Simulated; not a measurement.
# The cost of calculations on Ge5SiH14

Ge5SiH14 has 20 atoms, and is taken here with a charge of +1 and with spin multiplicity 2. A run at the PBE0-D4/def2-TZVP level (361 basis functions) took 90 s, on 4 threads of an Arm Neoverse V1.

Neighbour distances: Ge–Ge 2.44 Å, Ge–Si 2.40 Å, Ge–H 1.55 to 1.56 Å, Si–H 1.51 Å. Single points, run with an electronic-structure code. Settings: def2-TZVP (361 functions); unrestricted; no search from other starts. Hardware for each run: 4 threads of an Arm Neoverse V1.

| Method | Energy (hartree) | Wall time | Notes |
| --- | --- | --- | --- |
| PBE-D4 | −10680.90246 | 26 s | started from an earlier run |
| PBE0-D4 | −10681.20480 | 90 s |  |

No cost ratio is given, since the runs differ in settings.

The PBE0-D4 run was launched with `dft run in.yaml --threads 4 --pin off --events-out ev --progress --plain --max-ram 6963MiB`.

Each time is the wall time of a single run on a host shared with other jobs, which makes it rough. The program was a development build of December 2026, and later builds may differ in speed. The results hold for the settings shown, and need not be converged.
